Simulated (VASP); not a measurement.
# Timings for ZrIr: PBE, r²SCAN and more

The system is a crystal of composition ZrIr. A run at the r²SCAN level (2 atoms, 6×6×6 k mesh) needed 63 s in VASP, with 1 MPI rank on an AMD EPYC 7R43 (Zen 3).

Cell: 2 atoms, space group P4/mmm, edges of 3.136, 3.136 and 3.663 Å, angles of 90°, 18.01 Å³ per atom. Single points with forces and stress, computed with VASP 6.6.1.
- LDA (plane waves to 500 eV with PAW (Ir, Zr_sv); 11×11×9 mesh; spin-polarised; total moment held; also populations and fields on a grid): 67 s with 1 MPI rank on an Intel Xeon Platinum 8375C (Ice Lake); pressure −3.1 GPa, net moment 2.40 μB
- PBE (plane waves to 520 eV with PAW (Ir, Zr_sv); 9×9×7 mesh; no spin polarisation): 9.0 s with 1 MPI rank on an Intel Xeon 6975P-C (Granite Rapids); no gap, pressure −1.5 GPa
- r²SCAN (plane waves to 550 eV with PAW (Ir, Zr_sv); 6×6×6 mesh; no spin polarisation): 63 s with 1 MPI rank on an AMD EPYC 7R43 (Zen 3); no gap, pressure −3.1 GPa

No ratio to PBE is drawn for r²SCAN, since the runs differ in hardware and settings. The time of r²SCAN includes a first step with PBE, which took 13 s.

Each step of the r²SCAN run was launched with `mpirun -np 1 vasp_std > vasp.out`.

Each time is the wall time of a single run on a shared host, where other jobs can slow it. The results hold for the settings shown, and need not be converged.
